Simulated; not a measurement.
# The cost of calculations on TiF

TiF has 2 atoms, and is taken here with a charge of +1 and with spin multiplicity 1. A run at the CCSDT(Q)/def2-TZVPP level (95 basis functions) finished in 5.0 s, on one NVIDIA H100 GPU and 2 threads of an AMD EPYC 7R13 (Zen 3). Every run below took under five minutes.

Neighbour distances: Ti–F 1.71 Å. The geometry need not be a minimum. Single points, run with an electronic-structure code.

| Method | Basis | Energy (hartree) | Correlation energy (hartree) | Wall time | Hardware | Notes |
| --- | --- | --- | --- | --- | --- | --- |
| PBE | def2-TZVPP (95 functions) | −948.75141 | – | 45 s | 1 thread, AMD EPYC 7R13 (Zen 3) | unrestricted |
| revPBE | def2-TZVPP (95 functions) | −948.94063 | – | 39 s | 1 thread, AMD EPYC 7R13 (Zen 3) | unrestricted |
| r²SCAN | def2-TZVPP (95 functions) | −948.99898 | – | 76 s | 1 thread, AMD EPYC 7R13 (Zen 3) | unrestricted |
| HF | def2-TZVPP (95 functions) | −947.70258 | – | 25 s | 1 thread, AMD EPYC 7R13 (Zen 3) | unrestricted |
| B3LYP | def2-TZVPP (95 functions) | −949.08832 | – | 50 s | 1 thread, AMD EPYC 7R13 (Zen 3) | unrestricted |
| PBE0 | def2-TZVPP (95 functions) | −948.77765 | – | 23 s | 1 thread, AMD EPYC 7R13 (Zen 3) | unrestricted |
| ωB97M-V | def2-TZVPP (95 functions) | −948.99352 | – | 3.1 min | 1 thread, AMD EPYC 7R13 (Zen 3) | unrestricted |
| B2PLYP | def2-TZVPP (95 functions) | −948.77679 | – | 90 s | 1 thread, AMD EPYC 7R13 (Zen 3) | 10 frozen orbitals; unrestricted |
| RPA@PBE | def2-TZVPP (95 functions) | −948.15813 | −0.51371 | 57 s | 1 thread, AMD EPYC 7R13 (Zen 3) | 10 frozen orbitals; unrestricted |
| SC-NEVPT2(10,7) | STO-3G (23 functions) | −937.73453 | – | 2.6 s | 1 thread, Arm Neoverse V1 | frozen core; also forces |
| CCSD(T) | def2-TZVPP (95 functions) | −947.99933 | −0.33007 | 7.5 s | 1 thread, AMD EPYC 7R13 (Zen 3) | 10 frozen orbitals |
| CCSDT(Q) | def2-TZVPP (95 functions) | −948.00143 | −0.33218 | 5.0 s | 1 × NVIDIA H100 + 2 threads, AMD EPYC 7R13 (Zen 3) | 10 frozen orbitals |

No ratio to PBE/def2-TZVPP is drawn for the higher levels, because of different hardware or settings or searches for a lower state. ⟨S²⟩ of the unrestricted determinant reaches 1.00, against 0.00 for a pure spin state. CCSDT(Q)/def2-TZVPP lies 2.10 millihartree below CCSD(T)/def2-TZVPP.

The CCSDT(Q)/def2-TZVPP run was launched with `dft run in.yaml --threads 2 --pin off --events-out ev --progress --plain --max-ram 16896MiB --backend cuda --devices 0, --max-vram 18GiB`.

Each time is the wall time of a single run on a host shared with other jobs, which makes it rough. Other jobs may have used the GPU too. The times of the program are those of a development build of December 2026. Unless noted, its times include a search for a lower state from other starts. The results hold for the settings shown, and need not be converged.
